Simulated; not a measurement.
CH5AlNP at 11 levels of theory: results, times and hardware

CH5AlNP has 9 atoms, and is taken here as neutral and with spin multiplicity 1. A run at the CCSD(T)/def2-TZVPP level (216 basis functions) finished in 59 s, on 2 threads of an Arm Neoverse V2.

Neighbour distances include: Al–P 2.39 Å, P–N 1.80 Å, Al–N 1.94 Å, C–N 1.26 Å. Single points, run with an electronic-structure code. Each one ran with 2 threads of an Arm Neoverse V2.

Method        Basis                       Energy (hartree)  Correlation energy (hartree)  HOMO–LUMO gap (eV)  Dipole (D)  Wall time  Notes
LDA           def2-TZVPP (216 functions)  −676.53316        –                             2.60                –           1.4 s
revPBE-D4     def2-TZVPP (216 functions)  −679.55850        –                             2.69                –           2.3 s
B97M-V        def2-TZVPP (216 functions)  −679.53341        –                             3.13                –           11 s
r²SCAN-D4     def2-TZVPP (216 functions)  −679.57245        –                             3.00                2.72        5.5 s      also forces
CAM-B3LYP-D4  def2-TZVPP (216 functions)  −679.64861        –                             6.99                –           3.6 s
HSE06-D4      def2-TZVPP (216 functions)  −679.30769        –                             3.86                –           3.4 s
PBE0-D4       def2-TZVPP (216 functions)  −679.32628        –                             4.63                –           3.1 s
B2PLYP        def2-TZVPP (216 functions)  −679.35778        –                             –                   –           6.0 s      12 frozen orbitals
MP2           def2-QZVPP (404 functions)  −678.57949        −0.64219                      –                   –           19 s       12 frozen orbitals
RPA@PBE       def2-TZVPP (216 functions)  −678.89921        −1.03931                      –                   –           5.5 s      12 frozen orbitals
CCSD(T)       def2-TZVPP (216 functions)  −678.58873        −0.67275                      –                   –           59 s       12 frozen orbitals

At the same numerical settings on the same kind of machine, B2PLYP/def2-TZVPP took about 4.3 times as long as LDA/def2-TZVPP, RPA@PBE/def2-TZVPP about 3.9 times and CCSD(T)/def2-TZVPP about 42 times. No ratio to LDA/def2-TZVPP is drawn for r²SCAN-D4/def2-TZVPP or MP2/def2-QZVPP, since the runs differ in settings.

The CCSD(T)/def2-TZVPP run was launched with:
    dft run in.yaml --threads 2 --pin off --events-out ev --progress --plain --max-ram 4352MiB

Each time is the wall time of a single run on a shared host, where other jobs can slow it. The program was a development build of December 2026, and later builds may differ in speed. Unless noted, its times include a search for a lower state from other starts. Results belong to these settings; their convergence is not shown here.
